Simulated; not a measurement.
# Timings for Tc3Rh: LDA and r²SCAN

The system is a crystal of composition Tc3Rh. A run at the r²SCAN level (8 atoms, 9×9×8 k mesh) took 2.1 min, on 2 threads of an Arm Neoverse N1. Every run below took under five minutes.

Cell: 8 atoms, space group P6_3/mmc, edges of 5.483, 5.483 and 4.326 Å, angles of 90°, 90° and 120°, 14.08 Å³ per atom. Single points with forces, stress, Bader charges and fields on a grid, computed with an electronic-structure code. Settings: plane waves to 600 eV with PAW; a 9×9×8 k mesh; no spin polarisation. Each run used 2 threads of an Arm Neoverse N1.

| Method | Gap (eV) | Pressure (GPa) | Largest force (eV/Å) | Wall time |
| --- | --- | --- | --- | --- |
| LDA | none | −10.7 | 0.001 | 92 s |
| r²SCAN | none | −0.8 | 0.019 | 2.1 min |

No cost ratio is given, since the runs differ in settings.

The r²SCAN run was launched with `dft run input.yaml --threads 2 --pin off --max-ram 4096MiB --backend cpu --events-out ev --progress --plain --runs-dir out`.

Times are wall-clock times, each measured once on a shared host, where other jobs can slow it. The times of the program are those of a development build of December 2026. The results hold for the settings shown, and need not be converged.
